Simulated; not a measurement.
What LDA and CCSD(T) cost for C4H13NSi

C4H13NSi (SMILES CN(C)[SiH](C)C) has 19 atoms, and is taken here as neutral and with spin multiplicity 1. A run at the CCSD(T)/def2-TZVPP level (379 basis functions) took 20 s, on one NVIDIA H100 GPU and 2 threads of an AMD EPYC 7R13 (Zen 3). Every run below took under a minute.

Neighbour distances include: Si–N 1.73 Å, Si–C 1.87 to 1.88 Å, C–N 1.44 Å, Si–H 1.49 Å. Single points, computed with an electronic-structure code. Each run used one NVIDIA H100 GPU and 2 threads of an AMD EPYC 7R13 (Zen 3).

Method     Basis                       Energy (hartree)  Correlation energy (hartree)  HOMO–LUMO gap (eV)  Dipole (D)  Wall time  Notes
LDA        def2-TZVPP (379 functions)  −501.47083        –                             4.93                –           9.5 s
revPBE-D4  def2-TZVPP (379 functions)  −504.53342        –                             5.08                –           6.5 s
B97M-V     def2-TZVPP (379 functions)  −504.54498        –                             5.52                –           12 s
r²SCAN-D4  def2-TZVPP (379 functions)  −504.46528        –                             5.96                0.73        9.5 s      also forces
BHLYP-D4   def2-TZVPP (379 functions)  −504.50362        –                             8.95                –           9.5 s
HSE06-D4   def2-TZVPP (379 functions)  −504.22614        –                             6.33                –           8.0 s
PBE0-D4    def2-TZVPP (379 functions)  −504.24722        –                             7.10                –           11 s
PBE-QIDH   def2-TZVPP (379 functions)  −504.12494        –                             –                   –           12 s       10 frozen orbitals
MP2        def2-QZVPP (745 functions)  −503.68932        −1.12051                      –                   –           12 s       10 frozen orbitals
RPA@PBE    def2-TZVPP (379 functions)  −504.27933        −1.79446                      –                   –           13 s       10 frozen orbitals
CCSD(T)    def2-TZVPP (379 functions)  −503.71485        −1.16572                      –                   –           20 s       10 frozen orbitals

No ratio to LDA/def2-TZVPP is drawn for the higher levels, because of different settings or a GPU on a shared host. A busy host probably lengthened these runs.

The CCSD(T)/def2-TZVPP run was launched with:
    dft run in.yaml --threads 2 --pin off --events-out ev --progress --plain --max-ram 32768MiB --backend cuda --devices 0, --max-vram 18GiB

Times are wall-clock times, each measured once on a host shared with other jobs, which makes it rough. Other jobs may have used the GPU too. The times of the program are those of a development build of December 2026. Unless noted, its times include a search for a lower state from other starts. The results hold for the settings shown, and need not be converged.
